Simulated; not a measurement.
# Timings for TcH9: PBE, PBE0 and more

TcH9 has 10 atoms, and is taken here with a charge of −2 and with spin multiplicity 3, which need not be its ground state. A run at the PBE0-D4/def2-TZVPD level (121 basis functions) needed 15 s, on 4 threads of an Arm Neoverse V1. Every run below took under a minute.

Neighbour distances: Tc–H 1.67 to 1.71 Å. Single points, run with an electronic-structure code. Settings: def2-TZVPD (121 functions); unrestricted; no search from other starts; core potential. Each one ran with 4 threads of an Arm Neoverse V1.

| Method | Energy (hartree) | Wall time | Notes |
| --- | --- | --- | --- |
| PBE-D4 | −85.95748 | 11 s | started from an earlier run |
| r²SCAN-D4 | −85.95594 | 31 s | started from an earlier run |
| PBE0-D4 | −85.88806 | 15 s |  |

No ratio to PBE-D4 is drawn for r²SCAN-D4 or PBE0-D4, because of different settings or a start from an earlier run. The highest filled level lies above zero in at least one run, where the extra charge is then held only by the finite basis.

The PBE0-D4 run was launched with `dft run in.yaml --threads 4 --pin off --events-out ev --progress --plain --max-ram 3916MiB`.

Times are wall-clock times, each measured once on a host shared with other jobs, which makes it rough. The program was a development build of December 2026, and later builds may differ in speed. Results belong to these settings; their convergence is not shown here.
